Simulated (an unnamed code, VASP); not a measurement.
# How long does HSE06 take for In11Ga5As16?

The system is an interface cell of composition In11Ga5As16. A run at the HSE06 level (32 atoms, 4×4×1 k mesh) needed 66 s in the unnamed code, on one NVIDIA GB300 GPU and 8 threads of an Arm Neoverse V2.

Cell: 32 atoms, edges of 4.002, 4.002 and 50.090 Å, angles of 90°. Single point with forces, populations and analysis of states, run with the unnamed code. Settings: plane waves to 420 eV with PAW; a 4×4×1 k mesh; no spin polarisation. HSE06 took 66 s on one NVIDIA GB300 GPU and 8 threads of an Arm Neoverse V2. Result: gap 0.58 eV, largest force 0.018 eV/Å.

The cell is the same as above. Single point with forces and stress, run with VASP 6.6.1. Settings: plane waves to 400 eV with PAW (As, Ga_d, In_d); a 6×6×1 k mesh; no spin polarisation; PBEsol. Result: no gap, largest force 0.018 eV/Å.

The HSE06 run was launched with `dft run in.yaml --threads 8 --pin off --max-ram 118750MiB --runs-dir r --events-out ev --progress --plain --backend cuda --devices 0,`.

Times are wall-clock times, each measured once on a shared host, where other jobs can slow it. Other jobs may have used the GPU too. The unnamed code was a development build of December 2026, and later builds may differ in speed. Gaps lie between the cell's highest filled and lowest empty level on the k mesh. The results hold for the settings shown, and need not be converged.
